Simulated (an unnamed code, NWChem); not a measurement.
How long does CCSD(T) take for C2H5ClF2Si?

C2H5ClF2Si (SMILES FC[SiH](F)CCl) has 11 atoms, and is taken here as neutral and with spin multiplicity 1. A run at the CCSD(T)/def2-TZVPP level (278 basis functions) needed 3.1 min in the unnamed code, on 4 threads of an Intel Xeon Platinum 8488C (Sapphire Rapids).

Neighbour distances include: Si–F 1.60 Å, C–Cl 1.79 Å, Si–C 1.87 to 1.88 Å, C–F 1.39 Å. Single points, computed with the unnamed code. Each run used 4 threads of an Intel Xeon Platinum 8488C (Sapphire Rapids).

Method     Basis                       Energy (hartree)  Correlation energy (hartree)  HOMO–LUMO gap (eV)  Dipole (D)  Wall time  Notes
LDA        def2-TZVPP (278 functions)  −1024.14983       –                             5.73                –           1.1 s
BLYP-D4    def2-TZVPP (278 functions)  −1028.76346       –                             5.85                –           1.7 s
B97M-V     def2-TZVPP (278 functions)  −1028.54303       –                             6.55                –           6.5 s
r²SCAN-D4  def2-TZVPP (278 functions)  −1028.62422       –                             6.48                0.94        3.6 s      also forces
BHLYP-D4   def2-TZVPP (278 functions)  −1028.69956       –                             10.54               –           3.0 s
HSE06-D4   def2-TZVPP (278 functions)  −1028.22829       –                             7.48                –           3.2 s
PBE0-D4    def2-TZVPP (278 functions)  −1028.25583       –                             8.27                –           2.9 s
B2PLYP     def2-TZVPP (278 functions)  −1028.38058       –                             –                   –           5.5 s      14 frozen orbitals
MP2        def2-QZVPP (518 functions)  −1027.44879       −1.24710                      –                   –           21 s       14 frozen orbitals
RPA@PBE    def2-TZVPP (278 functions)  −1027.92996       −1.83734                      –                   –           4.8 s      14 frozen orbitals
CCSD(T)    def2-TZVPP (278 functions)  −1027.40394       −1.23696                      –                   –           3.1 min    14 frozen orbitals

At the same numerical settings on the same kind of machine, B2PLYP/def2-TZVPP took about 4.8 times as long as LDA/def2-TZVPP, RPA@PBE/def2-TZVPP about 4.1 times and CCSD(T)/def2-TZVPP about 160 times. No ratio to LDA/def2-TZVPP is drawn for r²SCAN-D4/def2-TZVPP or MP2/def2-QZVPP, since the runs differ in settings.

The geometry is the same as above. Single points with forces, computed with NWChem 7.3.0.

Method  Basis                    Energy (hartree)  Correlation energy (hartree)  HOMO–LUMO gap (eV)  Dipole (D)  Notes
B3LYP   6-31G* (108 functions)   −1028.64397       –                             7.91                1.00        Cartesian functions
MP2     6-31G** (117 functions)  −1026.81381       −0.83274                      –                   –           14 frozen orbitals

The CCSD(T)/def2-TZVPP run was launched with:
    dft run in.yaml --threads 4 --pin off --events-out ev --progress --plain --max-ram 10444MiB

Each time is the wall time of a single run on a shared host, where other jobs can slow it. The times of the unnamed code are those of a development build of December 2026. Unless noted, its times include a search for a lower state from other starts. The results hold for the settings shown, and need not be converged.
